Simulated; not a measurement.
# What PBE and CCSD(T) cost for CH3ClSi2

CH3ClSi2 has 7 atoms, and is taken here as neutral and with spin multiplicity 1. A run at the CCSD(T)/def2-TZVPP level (199 basis functions) took 50 s, on 2 threads of an Intel Xeon Platinum 8259CL (Cascade Lake).

Neighbour distances: Si–Cl 2.02 Å, Si–C 1.71 to 1.84 Å, Si–H 1.48 to 1.53 Å, C–H 1.09 Å. Single points, run with an electronic-structure code. Settings: def2-TZVPP (199 functions). Hardware for each run: 2 threads of an Intel Xeon Platinum 8259CL (Cascade Lake).
- PBE-D4: 3.4 s; energy −1078.55994 hartree
- r²SCAN-D4: 6.5 s; energy −1078.98208 hartree
- B3LYP-D4: 4.4 s; energy −1079.16160 hartree
- PBE0-D4: 4.9 s; energy −1078.65114 hartree, HOMO–LUMO gap 3.41 eV
- ωB97M-V: 12 s; energy −1079.01174 hartree
- CCSD(T) (16 frozen orbitals): 50 s; energy −1077.61931 hartree, correlation energy −0.64536 hartree

With matching settings and hardware, r²SCAN-D4 took about 1.9 times as long as PBE-D4, ωB97M-V about 3.4 times and CCSD(T) about 15 times.

The CCSD(T) run was launched with `dft run in.yaml --threads 2 --pin off --events-out ev --progress --plain --max-ram 4352MiB`.

Each time is the wall time of a single run on a shared host, where other jobs can slow it. The times of the program are those of a development build of December 2026. Unless noted, its times include a search for a lower state from other starts. The results hold for the settings shown, and need not be converged.
